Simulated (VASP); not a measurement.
# Si4CO7 at 3 levels of theory: results, times and hardware

The system is a supercell of composition Si4CO7. A run at the PBE0 level (12 atoms, 2×2×2 shifted k mesh) took 7.1 min in VASP, with 1 MPI rank on an Intel Xeon Platinum 8259CL (Cascade Lake). Every run below took under ten minutes.

Cell: 12 atoms, edges of 4.194, 4.194 and 5.357 Å, angles of 90°, 7.85 Å³ per atom. Single points with forces and stress, computed with VASP 6.6.1. Settings: plane waves to 520 eV with PAW (C, O, Si); a 2×2×2 shifted k mesh; no spin polarisation. Hardware for each run: 1 MPI rank on an Intel Xeon Platinum 8259CL (Cascade Lake).

| Method | Gap (eV) | Pressure (GPa) | Largest force (eV/Å) | Wall time | Notes |
| --- | --- | --- | --- | --- | --- |
| PBEsol | 1.16 | 17.8 | 2.300 | 35 s |  |
| RPBE | 1.25 | 28.7 | 2.298 | 25 s |  |
| PBE0 | 3.59 | 13.1 | 3.004 | 7.1 min | PRECFOCK = Fast |

On like hardware and at like settings, PBE0 took about 12 times as long as PBEsol. The gap is 2.43 eV wider with PBE0 than with PBEsol. The forces show that the atoms are well away from equilibrium. The time of PBE0 includes a first step with PBE, which took 26 s.

Each step of the PBE0 run was launched with `mpirun -np 1 vasp_std > vasp.out`.

Times are wall-clock times, each measured once on a shared host, where other jobs can slow it. Gaps lie between the cell's highest filled and lowest empty level on the k mesh. The 2×2×2 mesh is coarse, and a denser one would cost more. Results belong to these settings; their convergence is not shown here.
